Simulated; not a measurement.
What BLYP and CCSD(T) cost for C2H3ClFGa

C2H3ClFGa (SMILES FC(Cl)=[CH][GaH2]) has 8 atoms, and is taken here as neutral and with spin multiplicity 1. A run at the CCSD(T)/def2-TZVPP level (225 basis functions) took 1.9 min, on 4 threads of an Arm Neoverse V2.

Neighbour distances include: Ga–C 1.95 Å, C–Cl 1.72 Å, C–F 1.32 Å, C–C 1.32 Å. Single points, run with an electronic-structure code. Each run used 4 threads of an Arm Neoverse V2.

Method     Basis                       Energy (hartree)  Correlation energy (hartree)  HOMO–LUMO gap (eV)  Dipole (D)  Wall time  Notes
BLYP-D4    def2-TZVPP (225 functions)  −2563.00118       –                             3.77                –           1.6 s
revPBE-D4  def2-TZVPP (225 functions)  −2562.70028       –                             3.90                –           1.6 s
B97M-V     def2-TZVPP (225 functions)  −2562.44041       –                             4.21                –           6.5 s
r²SCAN-D4  def2-TZVPP (225 functions)  −2562.83306       –                             4.29                0.81        3.7 s      also forces
BHLYP-D4   def2-TZVPP (225 functions)  −2562.85190       –                             7.58                –           2.6 s
HSE06-D4   def2-TZVPP (225 functions)  −2562.35253       –                             5.03                –           2.7 s
PBE0-D4    def2-TZVPP (225 functions)  −2562.36947       –                             5.79                –           2.6 s
PBE-QIDH   def2-TZVPP (225 functions)  −2561.91564       –                             –                   –           4.2 s      17 frozen orbitals
MP2        def2-QZVPP (420 functions)  −2561.06211       −1.29318                      –                   –           16 s       17 frozen orbitals
RPA@PBE    def2-TZVPP (225 functions)  −2561.17816       −1.54898                      –                   –           3.8 s      17 frozen orbitals
CCSD(T)    def2-TZVPP (225 functions)  −2560.75965       −1.05152                      –                   –           1.9 min    17 frozen orbitals

On like hardware and at like settings, PBE-QIDH/def2-TZVPP took about 2.7 times as long as BLYP-D4/def2-TZVPP, RPA@PBE/def2-TZVPP about 2.4 times and CCSD(T)/def2-TZVPP about 72 times. No ratio to BLYP-D4/def2-TZVPP is drawn for r²SCAN-D4/def2-TZVPP or MP2/def2-QZVPP, since the runs differ in settings.

The CCSD(T)/def2-TZVPP run was launched with:
    dft run in.yaml --threads 4 --pin off --events-out ev --progress --plain --max-ram 10444MiB

Each time is the wall time of a single run on a shared host, where other jobs can slow it. The program was a development build of December 2026, and later builds may differ in speed. Unless noted, its times include a search for a lower state from other starts. Results belong to these settings; their convergence is not shown here.
